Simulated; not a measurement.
# C3H9OTa: results and run times by method

C3H9OTa has 14 atoms, and is taken here as neutral and with spin multiplicity 1. A run at the CCSD(T)/def2-SVP level (133 basis functions) needed 37 s, on 2 threads of a virtual AMD Turin (Zen 5).

Neighbour distances include: Ta–O 1.89 Å, Ta–C 2.08 Å, C–O 1.41 Å, C–C 1.50 Å. Single points, computed with an electronic-structure code. Settings: core potential. Hardware for each run: 2 threads of a virtual AMD Turin (Zen 5).
- MP2 (def2-TZVPP, 306 functions; 4 frozen orbitals): 11 s; energy −251.31511 hartree, correlation energy −1.18487 hartree
- CCSD(T) (def2-SVP, 133 functions; 4 frozen orbitals): 37 s; energy −250.87918 hartree, correlation energy −1.00044 hartree

No cost ratio is given, since the runs differ in settings.

The CCSD(T)/def2-SVP run was launched with `dft run input.yaml --threads 2 --pin off --max-ram 6090MiB --events-out events.jsonl --progress --plain --runs-dir runs`.

Times are wall-clock times, each measured once on a shared host, where other jobs can slow it. The program was a development build of December 2026, and later builds may differ in speed. Unless noted, its times include a search for a lower state from other starts. Results belong to these settings; their convergence is not shown here.
